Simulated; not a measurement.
# How long does r²SCAN take for RhGe?

The system is a crystal of composition RhGe. A relaxation of cell and atoms at the r²SCAN level (8 atoms, 8×8×8 k mesh) took 5.4 min, on 2 threads of an Arm Neoverse V1. Every run below took under ten minutes.

Starting cell: 8 atoms, space group P2_13, edges of 4.938 Å, angles of 90°, 15.05 Å³ per atom. Relaxations of cell and atoms, run with an electronic-structure code. Settings: an 8×8×8 k mesh; no spin polarisation. Each one ran with 2 threads of an Arm Neoverse V1.

| Method | Basis | Relaxed volume (Å³/atom) | Gap (eV) | Wall time |
| --- | --- | --- | --- | --- |
| PBE-D3(BJ) | PAW, 420 eV | 14.22 | none | 3.2 min |
| PBEsol | PAW, 420 eV | 14.21 | none | 2.7 min |
| r²SCAN | PAW, 500 eV | 14.74 | none | 5.4 min |

No ratio to PBE-D3(BJ) is drawn for r²SCAN, since the runs differ in settings.

The r²SCAN run was launched with `dft run input.yaml --threads 2 --pin off --max-ram 5120MiB --backend cpu --events-out ev --progress --plain --runs-dir out`.

Each time is the wall time of a single run on a host shared with other jobs, which makes it rough. The program was a development build of December 2026, and later builds may differ in speed. The results hold for the settings shown, and need not be converged.
